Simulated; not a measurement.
# How long does CCSDT(Q) take for CH?

CH has 2 atoms, and is taken here with a charge of −1 and with spin multiplicity 3, which need not be its ground state. A run at the CCSDT(Q)/aug-cc-pVTZ level (69 basis functions) finished in 3.8 s, on one NVIDIA H100 GPU and 5 threads of an AMD EPYC 7R13 (Zen 3). Every run below took under ten seconds.

Neighbour distances: C–H 1.14 Å. Single points, computed with an electronic-structure code. Settings: aug-cc-pVTZ (69 functions); unrestricted.

| Method | Energy (hartree) | Correlation energy (hartree) | Wall time | Hardware | Notes |
| --- | --- | --- | --- | --- | --- |
| LDA | −38.15445 | – | 0.45 s | 1 thread, AMD EPYC 7R13 (Zen 3) |  |
| PBE | −38.48625 | – | 1.3 s | 1 thread, AMD EPYC 7R13 (Zen 3) |  |
| r²SCAN | −38.51798 | – | 2.9 s | 1 thread, AMD EPYC 7R13 (Zen 3) |  |
| HF | −38.29778 | – | 0.33 s | 1 thread, AMD EPYC 7R13 (Zen 3) |  |
| B3LYP | −38.54707 | – | 0.54 s | 1 thread, AMD EPYC 7R13 (Zen 3) |  |
| PBE0 | −38.48876 | – | 0.46 s | 1 thread, AMD EPYC 7R13 (Zen 3) |  |
| ωB97M-V | −38.51921 | – | 1.5 s | 1 thread, AMD EPYC 7R13 (Zen 3) |  |
| B2PLYP | −38.50315 | – | 0.73 s | 1 thread, AMD EPYC 7R13 (Zen 3) | 1 frozen orbital |
| RPA@PBE | −38.55126 | −0.26342 | 2.1 s | 1 thread, AMD EPYC 7R13 (Zen 3) | 1 frozen orbital |
| CCSD(T) | −38.45524 | −0.15746 | 6.0 s | 1 thread, AMD EPYC 7R13 (Zen 3) | 1 frozen orbital |
| CCSDT(Q) | −38.45642 | −0.15864 | 3.8 s | 1 × NVIDIA H100 + 5 threads, AMD EPYC 7R13 (Zen 3) | 1 frozen orbital |

No ratio to PBE is drawn for the higher levels, because of different hardware or searches for a lower state. The highest filled level lies above zero in at least one run, where the extra charge is then held only by the finite basis. CCSDT(Q) lies 1.18 millihartree below CCSD(T).

The CCSDT(Q) run was launched with `dft run in.yaml --threads 5 --pin off --events-out ev --progress --plain --max-ram 130560MiB --backend cuda --devices 0, --max-vram 75GiB`.

Times are wall-clock times, each measured once on a shared host, where other jobs can slow it. The program was a development build of December 2026, and later builds may differ in speed. Unless noted, its times include a search for a lower state from other starts. Results belong to these settings; their convergence is not shown here.
